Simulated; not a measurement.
# GeSi2H2F at 2 levels of theory: results, times and hardware

GeSi2H2F has 6 atoms, and is taken here as neutral and with spin multiplicity 2. A run at the r²SCAN-D4/def2-SVP level (92 basis functions) needed 5.4 s, on 2 threads of an Intel Xeon Platinum 8375C (Ice Lake). Every run below took under ten seconds.

Neighbour distances: Ge–Si 2.49 Å, Ge–F 1.90 Å, Si–Si 2.25 Å, Si–H 1.50 Å. No bond of normal length joins GeSi2HF and H, which come within 1.91 Å. Single points, computed with an electronic-structure code. Settings: unrestricted. Each run used 2 threads of an Intel Xeon Platinum 8375C (Ice Lake).

| Method | Basis | Energy (hartree) | Wall time | Notes |
| --- | --- | --- | --- | --- |
| r²SCAN-D4 | def2-SVP (92 functions) | −2756.29620 | 5.4 s | no search from other starts |
| HF | STO-3G (43 functions) | −2721.92914 | 2.1 s |  |

No ratio is drawn from the two times, since the runs differ in settings.

The r²SCAN-D4/def2-SVP run was launched with `dft run input.yaml --threads 2 --pin off --max-ram 4350MiB --events-out events.jsonl --progress --plain --runs-dir runs`.

Each time is the wall time of a single run on a host shared with other jobs, which makes it rough. The times of the program are those of a development build of December 2026. Unless noted, its times include a search for a lower state from other starts. The results hold for the settings shown, and need not be converged.
